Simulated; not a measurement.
# The cost of calculations on Ti2S

Ti2S has 3 atoms, and is taken here as neutral and with spin multiplicity 3, which need not be its ground state. A run at the RPA@PBE/def2-TZVP level (127 basis functions) took 3.2 s, on 4 threads of an Arm Neoverse V2, building on an earlier run. Every run below took under a minute.

Neighbour distances: Ti–Ti 2.00 Å, Ti–S 2.28 Å. Single points, computed with an electronic-structure code. Settings: def2-TZVP (127 functions); unrestricted; no search from other starts; started from an earlier run. Each run used 4 threads of an Arm Neoverse V2.

| Method | Energy (hartree) | Correlation energy (hartree) | Wall time | Notes |
| --- | --- | --- | --- | --- |
| PBE-D4 | −2096.50496 | – | 2.4 s |  |
| r²SCAN-D4 | −2097.00302 | – | 8.5 s |  |
| HF | −2094.29012 | – | 7.0 s |  |
| B3LYP-D4 | −2097.12688 | – | 5.5 s |  |
| HSE06-D4 | −2096.50678 | – | 6.5 s |  |
| LC-ωPBE | −2096.54757 | – | 9.0 s |  |
| PBE-QIDH | −2096.13911 | – | 23 s | 15 frozen orbitals |
| RPA@PBE | −2095.54948 | −1.43888 | 3.2 s | 15 frozen orbitals |

No ratio to PBE-D4 is drawn for the higher levels, because of a start from an earlier run. ⟨S²⟩ of the unrestricted determinant reaches 3.08, against 2.00 for a pure spin state.

The RPA@PBE run was launched with `dft run in.yaml --threads 4 --pin off --events-out ev --progress --plain --max-ram 3916MiB`.

Each time is the wall time of a single run on a host shared with other jobs, which makes it rough. The program was a development build of December 2026, and later builds may differ in speed. Results belong to these settings; their convergence is not shown here.
